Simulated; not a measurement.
# How long does CCSD(T) take for Si2H6Te?

Si2H6Te (SMILES [SiH3][SiH2][TeH]) has 9 atoms, and is taken here as neutral and with spin multiplicity 1. A run at the CCSD(T)/def2-TZVPP level (218 basis functions) finished in 2.4 min, on 2 threads of an Arm Neoverse V1. Every run below took under five minutes.

Neighbour distances: Si–Te 2.50 Å, Si–Si 2.34 Å, Te–H 1.66 Å, Si–H 1.49 Å. Single points, computed with an electronic-structure code. Settings: core potential. Hardware for each run: 2 threads of an Arm Neoverse V1.

| Method | Basis | Energy (hartree) | Correlation energy (hartree) | HOMO–LUMO gap (eV) | Dipole (D) | Wall time | Notes |
| --- | --- | --- | --- | --- | --- | --- | --- |
| LDA | def2-TZVPP (218 functions) | −847.87502 | – | 3.86 | – | 2.0 s |  |
| revPBE-D4 | def2-TZVPP (218 functions) | −850.58678 | – | 3.95 | – | 3.1 s |  |
| B97M-V | def2-TZVPP (218 functions) | −850.48415 | – | 4.30 | – | 16 s |  |
| r²SCAN-D4 | def2-TZVPP (218 functions) | −850.69232 | – | 4.40 | 0.59 | 7.5 s | also forces |
| HSE06-D4 | def2-TZVPP (218 functions) | −850.39552 | – | 4.97 | – | 4.9 s |  |
| PBE0-D4 | def2-TZVPP (218 functions) | −850.41166 | – | 5.73 | – | 4.6 s |  |
| r²SCANh-D4 | def2-TZVPP (218 functions) | −850.67867 | – | 5.05 | – | 7.5 s |  |
| PBE-QIDH | def2-TZVPP (218 functions) | −850.07015 | – | – | – | 8.0 s | 14 frozen orbitals |
| MP2 | def2-QZVPP (402 functions) | −849.31495 | −0.90346 | – | – | 25 s | 14 frozen orbitals |
| RPA@PBE | def2-TZVPP (218 functions) | −849.47311 | −1.13001 | – | – | 8.0 s | 14 frozen orbitals |
| CCSD(T) | def2-TZVPP (218 functions) | −849.16188 | −0.77017 | – | – | 2.4 min | 14 frozen orbitals |

With matching settings and hardware, PBE-QIDH/def2-TZVPP took about 4.1 times as long as LDA/def2-TZVPP, RPA@PBE/def2-TZVPP about 4.1 times and CCSD(T)/def2-TZVPP about 73 times. No ratio to LDA/def2-TZVPP is drawn for r²SCAN-D4/def2-TZVPP or MP2/def2-QZVPP, since the runs differ in settings.

The CCSD(T)/def2-TZVPP run was launched with `dft run in.yaml --threads 2 --pin off --events-out ev --progress --plain --max-ram 4352MiB`.

Each time is the wall time of a single run on a shared host, where other jobs can slow it. The times of the program are those of a development build of December 2026. Unless noted, its times include a search for a lower state from other starts. Results belong to these settings; their convergence is not shown here.
